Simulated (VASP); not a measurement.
# The cost of calculations on Co

The system is a crystal of composition Co. A run at the r²SCAN level (8 atoms, 8×8×8 k mesh) needed 34 min in VASP, with 1 MPI rank on a virtual AMD Turin.

Starting cell: 8 atoms, space group Pm-3n, edges of 4.446 Å, angles of 90°, 10.99 Å³ per atom. Relaxation of cell and atoms, run with VASP 6.6.1. Further output: populations. Settings: plane waves to 600 eV with PAW (Co); a 4×4×4 k mesh; spin-polarised. PBEsol took 2.6 min with 1 MPI rank on an Intel Xeon 6975P-C (Granite Rapids). Result: relaxed volume 10.60 Å³/atom, no gap, net moment 13.38 μB.

A busy host probably lengthened the run of PBEsol.

Another cell: 8 atoms, space group Pm-3n, edges of 4.440 Å, angles of 90°, 10.94 Å³ per atom. Single point with populations, run with VASP 6.6.1. Settings: plane waves to 520 eV with PAW (Co); an 8×8×8 k mesh; spin-polarised. r²SCAN took 34 min with 1 MPI rank on a virtual AMD Turin. Result: no gap, pressure −0.1 GPa, net moment 14.89 μB.

The time of r²SCAN includes a first step with PBE, which took 7.6 min. A busy host probably lengthened the run of r²SCAN.

Each step of the r²SCAN run was launched with `mpirun -np 1 vasp_std > vasp.out`.

Times are wall-clock times, each measured once on a shared host, where other jobs can slow it. The results hold for the settings shown, and need not be converged.
